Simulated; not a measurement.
# The cost of calculations on PtF2

PtF2 has 3 atoms, and is taken here with a charge of +1 and with spin multiplicity 2. A run at the CCSD(T)/def2-TZVPP level (118 basis functions) finished in 49 s, on 4 threads of an Intel Xeon Platinum 8559C (Emerald Rapids), building on an earlier run.

Neighbour distances: Pt–F 1.85 Å. Single points, run with an electronic-structure code. Settings: unrestricted; core potential. Hardware for each run: 4 threads of an Intel Xeon Platinum 8559C (Emerald Rapids).

| Method | Basis | Energy (hartree) | Correlation energy (hartree) | Wall time | Notes |
| --- | --- | --- | --- | --- | --- |
| PBE-D4 | def2-TZVP (102 functions) | −318.52796 | – | 1.4 s | no search from other starts; started from an earlier run |
| r²SCAN-D4 | def2-TZVP (102 functions) | −318.62722 | – | 3.2 s | no search from other starts; started from an earlier run |
| PBE0-D4 | def2-TZVP (102 functions) | −318.44468 | – | 6.5 s |  |
| CCSD(T) | def2-TZVPP (118 functions) | −318.00686 | −1.07081 | 49 s | 2 frozen orbitals; no search from other starts; started from an earlier run |

No ratio to PBE-D4/def2-TZVP is drawn for r²SCAN-D4/def2-TZVP, PBE0-D4/def2-TZVP or CCSD(T)/def2-TZVPP, because of different settings or a start from an earlier run. ⟨S²⟩ of the unrestricted determinant reaches 1.36, against 0.75 for a pure spin state. The T1 diagnostic reaches 0.070, so coupled cluster is less dependable here than usual.

The CCSD(T)/def2-TZVPP run was launched with `dft run in.yaml --threads 4 --pin off --events-out ev --progress --plain --max-ram 3916MiB`.

Each time is the wall time of a single run on a shared host, where other jobs can slow it. The times of the program are those of a development build of December 2026. Unless noted, its times include a search for a lower state from other starts. The results hold for the settings shown, and need not be converged.
